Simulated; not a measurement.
# TiGa36N36Cl4: results and run times by method

The system is a slab of composition TiGa36N36Cl4. A run at the HSE06-D3(BJ) level (77 atoms, 1×1×1 k mesh) finished in 3.0 min, on 8 threads of an Intel Xeon Platinum 8375C (Ice Lake). Every run below took under five minutes.

Cell: 77 atoms, edges of 9.567, 10.370 and 21.944 Å, angles of 90°. Single points, run with an electronic-structure code. Settings: a 1×1×1 k mesh; no spin polarisation.

| Method | Basis | Gap (eV) | Largest force (eV/Å) | Wall time | Hardware | Notes |
| --- | --- | --- | --- | --- | --- | --- |
| LDA | PAW, 420 eV | 0.74 | 2.903 | 8.4 s | 8 threads, Intel Xeon Platinum 8375C (Ice Lake) | also forces |
| PBE | PAW, 420 eV | 0.74 | 2.444 | 9.9 s | 8 threads, Intel Xeon Platinum 8375C (Ice Lake) | also forces |
| r²SCAN | PAW, 500 eV | 1.01 | 2.865 | 32 s | 8 threads, Intel Xeon Platinum 8375C (Ice Lake) | also forces |
| HSE06-D3(BJ) | PAW, 420 eV | 1.81 | – | 3.0 min | 8 threads, Intel Xeon Platinum 8375C (Ice Lake) |  |
| HSE06-D3(BJ) | PAW, 420 eV | 1.81 | – | 16 s | 1 × NVIDIA H100 + 4 threads, AMD EPYC 7R13 (Zen 3) |  |

No ratio to PBE is drawn for r²SCAN, HSE06-D3(BJ) (CPU) or HSE06-D3(BJ) (GPU), since the runs differ in hardware or settings. The gap is 1.07 eV wider with HSE06-D3(BJ) (CPU) than with PBE. The forces show that the atoms are well away from equilibrium.

The HSE06-D3(BJ) (CPU) run was launched with `dft run input.yaml --threads 8 --pin off --max-ram 15360MiB --backend cpu --events-out ev --progress --plain --runs-dir out`.

Each time is the wall time of a single run on a shared host, where other jobs can slow it. Other jobs may have used the GPU too. The program was a development build of December 2026, and later builds may differ in speed. Gaps lie between the cell's highest filled and lowest empty level on the k mesh. Results belong to these settings; their convergence is not shown here.
